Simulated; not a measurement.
# What HF and r²SCAN cost for C5H7FO3

C5H7FO3 (SMILES O=C1OCC(CF)CO1) has 16 atoms, and is taken here as neutral and with spin multiplicity 1. A run at the r²SCAN-D4/def2-SVP level (161 basis functions) took 2.9 s, on 4 threads of an Arm Neoverse V1. Every run below took under ten seconds.

Neighbour distances: C–F 1.37 Å, C–O 1.19 to 1.42 Å, C–C 1.52 to 1.53 Å, C–H 1.09 to 1.10 Å. Single points, run with an electronic-structure code. Hardware for each run: 4 threads of an Arm Neoverse V1.

| Method | Basis | Energy (hartree) | Wall time | Notes |
| --- | --- | --- | --- | --- |
| r²SCAN-D4 | def2-SVP (161 functions) | −519.60393 | 2.9 s | no search from other starts |
| HF | STO-3G (52 functions) | −510.67707 | 0.31 s |  |

No cost ratio is given, since the runs differ in settings.

The r²SCAN-D4/def2-SVP run was launched with `dft run input.yaml --threads 4 --pin off --max-ram 7830MiB --events-out events.jsonl --progress --plain --runs-dir runs`.

Each time is the wall time of a single run on a shared host, where other jobs can slow it. The program was a development build of December 2026, and later builds may differ in speed. Unless noted, its times include a search for a lower state from other starts. The results hold for the settings shown, and need not be converged.
